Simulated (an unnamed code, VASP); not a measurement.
# How long does r²SCAN take for La3Pb9?

The system is a slab of composition La3Pb9. A run at the r²SCAN level (12 atoms, 7×5×1 k mesh) took 2.1 h in VASP, with 1 MPI rank on an Intel Xeon.

Cell: 12 atoms, edges of 4.949, 6.998 and 23.748 Å, angles of 90°. Single point with forces, stress and fields on a grid, run with VASP 6.6.1. Settings: plane waves to 440 eV with PAW (La, Pb_d); a 7×5×1 k mesh; no spin polarisation. r²SCAN took 2.1 h with 1 MPI rank on an Intel Xeon. Result: no gap, largest force 0.040 eV/Å.

The time of r²SCAN includes a first step with PBE, which took 36 min.

Starting cell: 12 atoms, edges of 4.949, 6.998 and 23.748 Å, angles of 90°. Its atoms' positions may differ from those above. Relaxation of the atoms, run with the unnamed code. Further output: fields on a grid. Settings: plane waves to 500 eV with PAW; a 7×5×1 k mesh; no spin polarisation; r²SCAN. Result: no gap.

Another structure of this composition: 12 atoms, edges of 6.904, 6.904 and 22.637 Å, angles of 90°, 90° and 120°. Single point with forces and stress, computed with VASP 6.6.1. Settings: plane waves to 400 eV with PAW (La, Pb_d); a 6×6×1 k mesh; no spin polarisation. PBEsol took 18 min with 1 MPI rank on an Intel Xeon Platinum 8375C (Ice Lake). Result: no gap, largest force 0.777 eV/Å.

The forces show that the atoms are well away from equilibrium.

Each step of the r²SCAN (VASP) run was launched with `mpirun -np 1 vasp_std > vasp.out`.

Times are wall-clock times, each measured once on a shared host, where other jobs can slow it. The results hold for the settings shown, and need not be converged.
